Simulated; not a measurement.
# Sn2O: results and run times by method

Sn2O has 3 atoms, and is taken here with a charge of −1 and with spin multiplicity 2. A run at the PBE0-D4/def2-TZVPD level (152 basis functions) took 5.5 s, on 2 threads of an Arm Neoverse V2, building on an earlier run.

Neighbour distances: Sn–Sn 2.87 Å, Sn–O 2.05 Å. Single points, computed with an electronic-structure code. Settings: def2-TZVPD (152 functions); unrestricted; no search from other starts; core potential; started from an earlier run. Each one ran with 2 threads of an Arm Neoverse V2.

| Method | Energy (hartree) | Wall time |
| --- | --- | --- |
| PBE-D4 | −503.87470 | 3.1 s |
| r²SCAN-D4 | −504.06764 | 9.5 s |
| PBE0-D4 | −503.86947 | 5.5 s |

No ratio to PBE-D4 is drawn for r²SCAN-D4 or PBE0-D4, because of a start from an earlier run. The highest filled level lies above zero in at least one run, where the extra charge is then held only by the finite basis.

The PBE0-D4 run was launched with `dft run in.yaml --threads 2 --pin off --events-out ev --progress --plain --max-ram 4352MiB`.

Times are wall-clock times, each measured once on a shared host, where other jobs can slow it. The program was a development build of December 2026, and later builds may differ in speed. Results belong to these settings; their convergence is not shown here.
